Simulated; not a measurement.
# What PBE and r²SCAN cost for MgAuGa

The system is a crystal of composition MgAuGa. A relaxation of cell and atoms at the r²SCAN level (9 atoms, 5×5×9 k mesh) took 87 s, on 4 threads of an Intel Xeon Platinum 8488C (Sapphire Rapids). Every run below took under five minutes.

Starting cell: 9 atoms, space group P-62m, edges of 7.368, 7.368 and 3.374 Å, angles of 90°, 90° and 120°, 17.63 Å³ per atom. Relaxations of cell and atoms, computed with an electronic-structure code. Settings: no spin polarisation.
- PBE (plane waves to 420 eV with PAW; 6×6×10 mesh; also fields on a grid): 3.3 min on 2 threads of an Arm Neoverse V1; relaxed volume 18.28 Å³/atom, no gap
- r²SCAN (plane waves to 500 eV with PAW (an earlier set); 5×5×9 mesh): 87 s on 4 threads of an Intel Xeon Platinum 8488C (Sapphire Rapids); relaxed volume 17.81 Å³/atom, no gap

No ratio is drawn from the two times, since the runs differ in hardware and settings.

The r²SCAN run was launched with `dft run input.yaml --threads 4 --pin off --max-ram 10240MiB --backend cpu --events-out ev --progress --plain --runs-dir out`.

Each time is the wall time of a single run on a host shared with other jobs, which makes it rough. The times of the program are those of a development build of December 2026. Results belong to these settings; their convergence is not shown here.
